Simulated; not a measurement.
# How long does CCSD(T) take for CB2?

CB2 has 3 atoms, and is taken here as neutral and with spin multiplicity 1. A run at the CCSD(T)/def2-TZVPPD level (111 basis functions) needed 2.8 s, on 4 threads of an Arm Neoverse V2, building on an earlier run. Every run below took under ten seconds.

Neighbour distances: B–C 1.40 Å, B–B 1.75 Å. Single points, computed with an electronic-structure code. Each one ran with 4 threads of an Arm Neoverse V2.
- PBE-D4 (def2-TZVPD, 111 functions; no search from other starts; started from an earlier run): 0.35 s; energy −87.45724 hartree, HOMO–LUMO gap 1.43 eV
- r²SCAN-D4 (def2-TZVPD, 111 functions; no search from other starts; started from an earlier run): 0.80 s; energy −87.51941 hartree, HOMO–LUMO gap 1.59 eV
- PBE0-D4 (def2-TZVPD, 111 functions): 0.40 s; energy −87.44901 hartree, HOMO–LUMO gap 3.10 eV
- CCSD(T) (def2-TZVPPD, 111 functions; 3 frozen orbitals; no search from other starts; started from an earlier run): 2.8 s; energy −87.37626 hartree, correlation energy −0.40924 hartree

No ratio to PBE-D4/def2-TZVPD is drawn for r²SCAN-D4/def2-TZVPD, PBE0-D4/def2-TZVPD or CCSD(T)/def2-TZVPPD, because of different settings or a start from an earlier run.

The CCSD(T)/def2-TZVPPD run was launched with `dft run in.yaml --threads 4 --pin off --events-out ev --progress --plain --max-ram 3916MiB`.

Each time is the wall time of a single run on a shared host, where other jobs can slow it. The times of the program are those of a development build of December 2026. Unless noted, its times include a search for a lower state from other starts. The results hold for the settings shown, and need not be converged.
